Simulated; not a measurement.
# Timings for AlSi2H6: r²SCAN, CCSD(T) and more

AlSi2H6 (SMILES [AlH2][SiH][SiH3]) has 9 atoms, and is taken here as neutral and with spin multiplicity 2. A run at the CCSD(T)/def2-SVP level (84 basis functions) took 4.8 s, on 2 threads of an Intel Xeon Platinum 8259CL (Cascade Lake). Every run below took under ten seconds.

Neighbour distances: Si–Si 2.34 Å, Al–Si 2.39 Å, Si–H 1.49 to 1.50 Å, Al–H 1.58 Å. Single points, run with an electronic-structure code. Settings: unrestricted. Each run used 2 threads of an Intel Xeon Platinum 8259CL (Cascade Lake).

| Method | Basis | Energy (hartree) | Correlation energy (hartree) | Dipole (D) | Wall time | Notes |
| --- | --- | --- | --- | --- | --- | --- |
| PBE0 | def2-TZVPD (183 functions) | −824.62180 | – | 0.27 | 8.1 s | also forces |
| MP2 | def2-TZVPP (210 functions) | −823.57093 | −0.31329 | – | 4.8 s | 15 frozen orbitals |
| CCSD(T) | def2-SVP (84 functions) | −823.28729 | −0.31791 | – | 4.8 s | 15 frozen orbitals |

No ratio to PBE0/def2-TZVPD is drawn for MP2/def2-TZVPP or CCSD(T)/def2-SVP, since the runs differ in settings.

Another geometry was used too. Neighbour distances: Si–Si 2.32 Å, Al–Si 2.40 Å, Si–H 1.47 to 1.50 Å, Al–H 1.57 to 1.58 Å. Single point, computed with an electronic-structure code. Settings: def2-SVP (84 functions); unrestricted; no search from other starts. r²SCAN-D4 took 2.2 s on 2 threads of an Intel Xeon Platinum 8259CL (Cascade Lake). Result: energy −824.60444 hartree.

The CCSD(T)/def2-SVP run was launched with `dft run input.yaml --threads 2 --pin off --max-ram 4350MiB --events-out events.jsonl --progress --plain --runs-dir runs`.

Times are wall-clock times, each measured once on a shared host, where other jobs can slow it. The program was a development build of December 2026, and later builds may differ in speed. Unless noted, its times include a search for a lower state from other starts. Results belong to these settings; their convergence is not shown here.
